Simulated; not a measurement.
# Si12NO23: results and run times by method

The system is a supercell of composition Si12NO23 with a charge of −1 per cell. A run at the r²SCAN level (36 atoms, 3×3×4 k mesh) finished in 4.1 min, on 4 threads of an Arm Neoverse N1.

Starting cell: 36 atoms, edges of 10.370, 10.370 and 7.504 Å, angles of 113.2°, 113.2° and 115.4°, 13.66 Å³ per atom. Relaxation of the atoms, computed with an electronic-structure code. Further output: populations, fields on a grid and field gradients. Settings: plane waves to 420 eV with PAW; a 3×3×4 k mesh; no spin polarisation. PBE took 22 min on 4 threads of an Arm Neoverse N1. Result: gap 3.57 eV.

Cell: 36 atoms, edges of 10.370, 10.370 and 7.504 Å, angles of 113.2°, 113.2° and 115.4°, 13.66 Å³ per atom. Its atoms' positions may differ from those above. Single point with forces, stress, populations and field gradients, computed with an electronic-structure code. Settings: plane waves to 500 eV with PAW; a 3×3×4 k mesh; no spin polarisation. r²SCAN took 4.1 min on 4 threads of an Arm Neoverse N1. Result: gap 4.06 eV, largest force 0.324 eV/Å.

The r²SCAN run was launched with `dft run input.yaml --threads 4 --pin off --max-ram 8192MiB --backend cpu --events-out ev --progress --plain --runs-dir out`.

Each time is the wall time of a single run on a host shared with other jobs, which makes it rough. The program was a development build of December 2026, and later builds may differ in speed. Gaps lie between the cell's highest filled and lowest empty level on the k mesh. Results belong to these settings; their convergence is not shown here.
